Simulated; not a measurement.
# B6O9 at 3 levels of theory: results, times and hardware

B6O9 has 15 atoms, and is taken here with a charge of +1 and with spin multiplicity 2. A run at the PBE0-D4/def2-TZVP level (465 basis functions) finished in 67 s, on 4 threads of an Arm Neoverse V1.

Neighbour distances: B–O 1.21 to 1.37 Å. Single points, computed with an electronic-structure code. Settings: def2-TZVP (465 functions); unrestricted; no search from other starts. Each run used 4 threads of an Arm Neoverse V1.

| Method | Energy (hartree) | Wall time | Notes |
| --- | --- | --- | --- |
| PBE-D4 | −825.80709 | 52 s | started from an earlier run |
| revPBE-D4 | −826.48973 | 52 s | started from an earlier run |
| PBE0-D4 | −825.77055 | 67 s |  |

No ratio to PBE-D4 is drawn for PBE0-D4, since the runs differ in settings.

The PBE0-D4 run was launched with `dft run in.yaml --threads 4 --pin off --events-out ev --progress --plain --max-ram 6963MiB`.

Each time is the wall time of a single run on a host shared with other jobs, which makes it rough. The program was a development build of December 2026, and later builds may differ in speed. The results hold for the settings shown, and need not be converged.
